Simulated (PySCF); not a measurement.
# RaH4O2: results and run times by method

RaH4O2 has 7 atoms, and is taken here with a charge of +2 and with spin multiplicity 1. A run at the B3LYP level (88 basis functions) needed 2.9 s in PySCF, on 2 threads of an Arm Neoverse V1, building on an earlier run. Every run below took under ten seconds.

Neighbour distances: Ra–O 2.74 Å, O–H 0.98 Å. Single points with forces, computed with PySCF 2.14.0. Settings: Ra CRENBL with ECP78, O def2-SVP, H def2-SVP (88 functions); density fitting; started from an earlier run. Hardware for each run: 2 threads of an Arm Neoverse V1.
- PBE: 2.7 s; energy −176.19327 hartree, HOMO–LUMO gap 5.77 eV
- r²SCAN: 4.2 s; energy −176.28735 hartree, HOMO–LUMO gap 7.13 eV
- B3LYP: 2.9 s; energy −176.35892 hartree, HOMO–LUMO gap 7.73 eV
- PBE0: 2.8 s; energy −176.19445 hartree, HOMO–LUMO gap 8.42 eV

No ratio to PBE is drawn for r²SCAN, B3LYP or PBE0, because of a start from an earlier run.

The B3LYP run was launched with `OMP_NUM_THREADS=2 python run.py`.

Each time is the wall time of a single run on a shared host, where other jobs can slow it. The results hold for the settings shown, and need not be converged.
